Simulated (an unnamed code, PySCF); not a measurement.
# HfGeH3OCl3: results and run times by method

HfGeH3OCl3 has 9 atoms, and is taken here as neutral and with spin multiplicity 1.

Neighbour distances include: Hf–Ge 3.68 Å, Hf–Cl 2.35 Å, Hf–O 1.89 Å, Ge–O 1.80 Å. Single points, computed with the unnamed code. Settings: def2-TZVPP; core potential. Each run used 8 threads of an AMD EPYC 9R45 (Zen 5).

| Method | Energy (hartree) | Dipole (D) | Wall time | Notes |
| --- | --- | --- | --- | --- |
| LDA | −3574.78622 | 3.55 | 1.0 s | also forces |
| PBE-D4 | −3582.13685 | 3.46 | 1.3 s | also forces |
| B97M-V | −3582.32350 | 3.34 | 3.8 s | also forces |
| r²SCAN-D4 | −3582.96873 | 3.51 | 2.3 s | also forces |
| B3LYP-D4 | −3583.19861 | 3.48 | 2.5 s | also forces |
| PBE0-D4 | −3582.26944 | 3.50 | 2.5 s | also forces |
| ωB97M-V | −3582.78693 | 3.49 | 5.5 s | also forces |
| B2PLYP | −3582.16984 | – | 2.8 s |  |
| MP2 | −3579.77000 | – | 2.0 s |  |
| CCSD(T) | −3579.87568 | – | 3.1 min |  |

With matching settings and hardware, r²SCAN-D4 took about 1.7 times as long as PBE-D4, and ωB97M-V about 4.3 times. No ratio to PBE-D4 is drawn for B2PLYP, MP2 or CCSD(T), since the runs differ in settings.

Neighbour distances include: Hf–Ge 3.68 Å, Hf–Cl 2.35 Å, Hf–O 1.89 Å, Ge–O 1.80 Å. Single points, computed with PySCF 2.14.0. Settings: def2-TZVPP (303 functions); density fitting; core potential. Each one ran with 2 threads of an Intel Xeon Platinum 8488C (Sapphire Rapids).

| Method | Energy (hartree) | HOMO–LUMO gap (eV) | Dipole (D) | Notes |
| --- | --- | --- | --- | --- |
| PBE-D4 | −3582.13695 | 5.66 | 3.46 |  |
| r²SCAN-D4 | −3582.96901 | 6.22 | 3.52 |  |
| PBE0-D4 | −3582.26952 | 7.90 | 3.51 |  |
| PBE-QIDH | −3581.51018 | – | – | 30 frozen orbitals |

The PBE-QIDH run was launched with `python input.py`.

Each time is the wall time of a single run on a shared host, where other jobs can slow it. The times of the unnamed code are those of a development build of December 2026. Unless noted, its times include a search for a lower state from other starts. Results belong to these settings; their convergence is not shown here.
